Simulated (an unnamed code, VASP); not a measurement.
Y2WSb4: PBEsol and r²SCAN

The system is a crystal of composition Y2WSb4. A relaxation of cell and atoms at the r²SCAN+rVV10 level (7 atoms, 6×6×6 k mesh) needed 2.1 min in the unnamed code, on 4 threads of an Arm Neoverse V1.

Starting cell: 7 atoms, space group R-3m, edges of 12.461 Å, angles of 19.3°, 26.27 Å³ per atom. Relaxation of cell and atoms, computed with the unnamed code. Further output: fields on a grid. Settings: plane waves to 500 eV with PAW; a 6×6×6 k mesh; no spin polarisation. r²SCAN+rVV10 took 2.1 min on 4 threads of an Arm Neoverse V1. Result: relaxed volume 26.80 Å³/atom, no gap.

The cell is the same as at the start above. Single point with forces and stress, computed with VASP 6.6.1. Settings: plane waves to 500 eV with PAW (Sb, W_sv, Y_sv); a 6×6×6 k mesh; no spin polarisation; PBEsol. Result: no gap, pressure 0.1 GPa, largest force 0.011 eV/Å.

The r²SCAN+rVV10 run was launched with:
    dft run input.yaml --threads 4 --pin off --max-ram 4608MiB --backend cpu --events-out ev --progress --plain --runs-dir out

Times are wall-clock times, each measured once on a shared host, where other jobs can slow it. The unnamed code was a development build of December 2026, and later builds may differ in speed. The results hold for the settings shown, and need not be converged.
